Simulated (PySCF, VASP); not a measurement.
# BSiH5 at 5 levels of theory: results, times and hardware

The system is BSiH5 in a periodic box.

Cell: 7 atoms, edges of 12.000, 13.000 and 12.000 Å, angles of 90°. Single points, computed with PySCF 2.14.0. Settings: Gaussian basis 6-31g* (all-electron); a 1×1×1 k mesh; no spin polarisation; integrals read from an earlier run. Each one ran with 2 threads of an Intel Xeon at 2.7 GHz.

| Method | Gap (eV) | Correlation energy (eV/atom) | Notes |
| --- | --- | --- | --- |
| RPA@PBE | – | −1.239 | 6 frozen bands |
| G₀W₀@PBE0 | 10.36 | – | 6 frozen bands |

The 10.36 eV of G₀W₀@PBE0 is a quasiparticle gap; its starting point has 6.19 eV.

The cell is the same as above. Single points with forces and stress, computed with VASP 6.6.1. Settings: plane waves to 520 eV with PAW (B, H, Si); a 1×1×1 k mesh; no spin polarisation. Hardware for each run: 1 MPI rank on an AMD EPYC 7R13 (Zen 3).

| Method | Gap (eV) | Largest force (eV/Å) | Wall time | Notes |
| --- | --- | --- | --- | --- |
| PBE | 3.74 | 0.159 | 2.2 min |  |
| HSE06-D4 | 5.21 | 0.057 | 11 min | PRECFOCK = Fast |

No cost ratio is given, since the runs differ in settings. From PBE to HSE06-D4 the gap goes from 3.74 to 5.21 eV. The time of HSE06-D4 includes a first step with PBE, which took 2.1 min.

The starting cell is the same as above. Relaxation of the atoms, computed with VASP 6.6.1. Settings: plane waves to 520 eV with PAW (B, H, Si); a 1×1×1 k mesh; no spin polarisation. r²SCAN-D3(BJ) took 37 min with 1 MPI rank on an AMD EPYC 7R13 (Zen 3). Result: gap 4.37 eV.

The G₀W₀@PBE0 run was launched with `OMP_NUM_THREADS=2 python -u run.py > log`.

Each time is the wall time of a single run on a shared host, where other jobs can slow it. Gaps lie between the cell's highest filled and lowest empty level on the k mesh. The results hold for the settings shown, and need not be converged.
